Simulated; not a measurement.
# What HF and r²SCAN cost for C6H7NS

C6H7NS (SMILES CCC1=CC(=S)C=N1) has 15 atoms, and is taken here as neutral and with spin multiplicity 1. A run at the r²SCAN-D4/def2-SVP level (151 basis functions) took 16 s, on 2 threads of an Intel Xeon at 2.5 GHz (Skylake/Cascade Lake).

Neighbour distances: C–S 1.63 Å, C–N 1.27 to 1.43 Å, C–C 1.36 to 1.52 Å, C–H 1.07 to 1.10 Å. Single points, run with an electronic-structure code. Hardware for each run: 2 threads of an Intel Xeon at 2.5 GHz (Skylake/Cascade Lake).

| Method | Basis | Energy (hartree) | HOMO–LUMO gap (eV) | Wall time | Notes |
| --- | --- | --- | --- | --- | --- |
| r²SCAN-D4 | def2-SVP (151 functions) | −685.21411 | 1.14 | 16 s | no search from other starts |
| HF | STO-3G (51 functions) | −675.34098 | – | 3.9 s |  |

No cost ratio is given, since the runs differ in settings.

The r²SCAN-D4/def2-SVP run was launched with `dft run input.yaml --threads 2 --pin off --max-ram 5220MiB --events-out events.jsonl --progress --plain --runs-dir runs`.

Each time is the wall time of a single run on a shared host, where other jobs can slow it. The program was a development build of December 2026, and later builds may differ in speed. Unless noted, its times include a search for a lower state from other starts. The results hold for the settings shown, and need not be converged.
